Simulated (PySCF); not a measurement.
# GeHF3: results and run times by method

GeHF3 has 5 atoms, and is taken here as neutral and with spin multiplicity 1. A run at the CCSD(T)/def2-TZVPP level (155 basis functions) took 4.2 min in PySCF, on 4 threads of an Arm Neoverse V1. Every run below took under five minutes.

Neighbour distances: Ge–F 1.74 to 2.01 Å. No bond of normal length joins GeF3 and H, which come within 1.15 Å. Single points, run with PySCF 2.14.0. Settings: def2-TZVPP (155 functions); density fitting. Hardware for each run: 4 threads of an Arm Neoverse V1.
- B2PLYP (12 frozen orbitals): 5.1 s; energy −2376.83365 hartree
- MP2 (12 frozen orbitals): 2.0 s; energy −2375.48019 hartree, correlation energy −1.01779 hartree
- CCSD(T) (12 frozen orbitals): 4.2 min; energy −2375.50891 hartree, correlation energy −1.04652 hartree

With matching settings and hardware, CCSD(T) took about 49 times as long as B2PLYP. No ratio to B2PLYP is drawn for MP2, because of a very short run. MP2 gives 97 % of the correlation energy of CCSD(T).

Neighbour distances: Ge–F 1.74 to 2.01 Å. No bond of normal length joins GeF3 and H, which come within 1.15 Å. The geometry comes from a search for a transition state. Single points, run with PySCF 2.14.0. Settings: def2-TZVPP (155 functions); density fitting. Each run used 2 threads of an Intel Xeon Platinum 8488C (Sapphire Rapids).
- PBE-D4: 6.9 s; energy −2376.76957 hartree, HOMO–LUMO gap 5.32 eV, dipole 1.93 D
- r²SCAN-D4: 9.9 s; energy −2377.22497 hartree, HOMO–LUMO gap 5.79 eV, dipole 1.93 D
- PBE0-D4: 5.1 s; energy −2376.80771 hartree, HOMO–LUMO gap 7.40 eV, dipole 2.09 D

With matching settings and hardware, r²SCAN-D4 took about 1.4 times as long as PBE-D4, and PBE0-D4 about 0.74 times. A ratio under one can come from fewer iterations or a quieter host.

The CCSD(T) run was launched with `python input.py`.

Each time is the wall time of a single run on a host shared with other jobs, which makes it rough. The results hold for the settings shown, and need not be converged.
